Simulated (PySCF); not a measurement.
# How long does B3LYP take for CH6B2FN?

CH6B2FN (SMILES BNCBF) has 11 atoms, and is taken here as neutral and with spin multiplicity 1. An NMR calculation at the B3LYP/pcSseg-2 level (264 basis functions) needed 26 s in PySCF, on 1 thread of an Arm Neoverse V1. Every run below took under a minute.

Neighbour distances include: B–F 1.32 Å, C–N 1.44 Å, B–N 1.39 Å, B–C 1.56 Å. NMR calculations, run with PySCF 2.14.0 (with in-house routines). Settings: pcSseg-2 (264 functions); density fitting. Hardware for each run: 1 thread of an Arm Neoverse V1.
- OPBE: 39 s; mean C shielding 133.7 ppm, mean H shielding 26.67 ppm, HOMO–LUMO gap 4.86 eV
- PBE: 37 s; mean C shielding 125.5 ppm, mean H shielding 26.60 ppm, HOMO–LUMO gap 4.69 eV
- B3LYP: 26 s; mean C shielding 127.9 ppm, mean H shielding 27.03 ppm, HOMO–LUMO gap 6.53 eV
- BHandHLYP: 26 s; mean C shielding 136.4 ppm, mean H shielding 27.26 ppm, HOMO–LUMO gap 9.22 eV
- PBE0: 28 s; mean C shielding 133.5 ppm, mean H shielding 26.83 ppm, HOMO–LUMO gap 7.02 eV

On like hardware and at like settings, PBE0 took about 0.75 times as long as PBE. A ratio under one can come from fewer iterations or a quieter host.

Each time is the wall time of a single run on a shared host, where other jobs can slow it. The results hold for the settings shown, and need not be converged.
